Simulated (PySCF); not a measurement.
# Timings for C3H3F3S: X3LYP and B3LYP

C3H3F3S (SMILES FCC(=S)C(F)F) has 10 atoms, and is taken here as neutral and with spin multiplicity 1. An NMR calculation at the B3LYP/pcSseg-1 level (141 basis functions) finished in 21 s in PySCF, on 1 thread of an Intel Xeon Platinum 8259CL (Cascade Lake).

Neighbour distances: C–S 1.61 Å, C–F 1.36 Å, C–C 1.49 to 1.52 Å, C–H 1.10 Å. NMR calculations, computed with PySCF 2.14.0 (with in-house routines). Settings: density fitting. Hardware for each run: 1 thread of an Intel Xeon Platinum 8259CL (Cascade Lake).
- B3LYP (pcSseg-1, 141 functions; continuum solvent, acetone; also field gradients): 21 s; mean C shielding 19.7 ppm, mean H shielding 25.18 ppm, HOMO–LUMO gap 3.93 eV
- X3LYP (aug-cc-pVDZ, 192 functions): 32 s; mean C shielding 41.9 ppm, mean H shielding 25.40 ppm, HOMO–LUMO gap 3.96 eV

No ratio is drawn from the two times, since the runs differ in settings.

Times are wall-clock times, each measured once on a shared host, where other jobs can slow it. Results belong to these settings; their convergence is not shown here.
